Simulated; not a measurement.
# Rb2KInF6 at 4 levels of theory: results, times and hardware

The system is a crystal of composition Rb2KInF6. A run at the HSE06 level (10 atoms, 4×4×4 k mesh) finished in 87 s, on one NVIDIA H100 GPU and 2 threads of an AMD EPYC 7R13 (Zen 3). Every run below took under five minutes.

Cell: 10 atoms, space group I4/m, edges of 6.449 Å, angles of 121°, 121° and 88.2°, 18.66 Å³ per atom. Single points with forces, stress and bands on a path, run with an electronic-structure code. Settings: no spin polarisation.

| Method | Basis | k mesh | Gap (eV) | Pressure (GPa) | Largest force (eV/Å) | Wall time | Hardware | Notes |
| --- | --- | --- | --- | --- | --- | --- | --- | --- |
| PBE | PAW, 420 eV | 6×6×6 | 5.63 | 2.8 | 0.281 | 12 s | 2 threads, AMD EPYC 7R13 (Zen 3) |  |
| r²SCAN | PAW, 500 eV | 6×6×6 | 6.37 | 0.0 | 0.001 | 14 s | 2 threads, AMD EPYC 7R13 (Zen 3) |  |
| HSE06 | PAW, 420 eV | 4×4×4 | 7.63 | 0.8 | 0.075 | 87 s | 1 × NVIDIA H100 + 2 threads, AMD EPYC 7R13 (Zen 3) |  |
| PBE0 | PAW, 420 eV | 4×4×4 | 8.40 | 0.8 | 0.077 | 61 s | 1 × NVIDIA H100 + 2 threads, AMD EPYC 7R13 (Zen 3) | also fields on a grid |

No ratio to PBE is drawn for r²SCAN, HSE06 or PBE0, since the runs differ in hardware or settings.

Starting cell: 10 atoms, space group I4/m, edges of 6.570 Å, angles of 120.8°, 120.8° and 88.6°, 19.80 Å³ per atom. Relaxation of cell and atoms, run with an electronic-structure code. Settings: plane waves to 500 eV with PAW; a 6×6×6 k mesh; no spin polarisation. r²SCAN took 58 s on 2 threads of an AMD EPYC 7R13 (Zen 3). Result: relaxed volume 18.66 Å³/atom, gap 6.37 eV.

The r²SCAN (relaxation) run was launched with `dft run input.yaml --threads 2 --pin off --max-ram 18432MiB --backend cpu --events-out ev --progress --plain --runs-dir out`.

Each time is the wall time of a single run on a shared host, where other jobs can slow it. Other jobs may have used the GPU too. The program was a development build of December 2026, and later builds may differ in speed. Gaps are read on the k mesh, which can miss the band edges. Results belong to these settings; their convergence is not shown here.
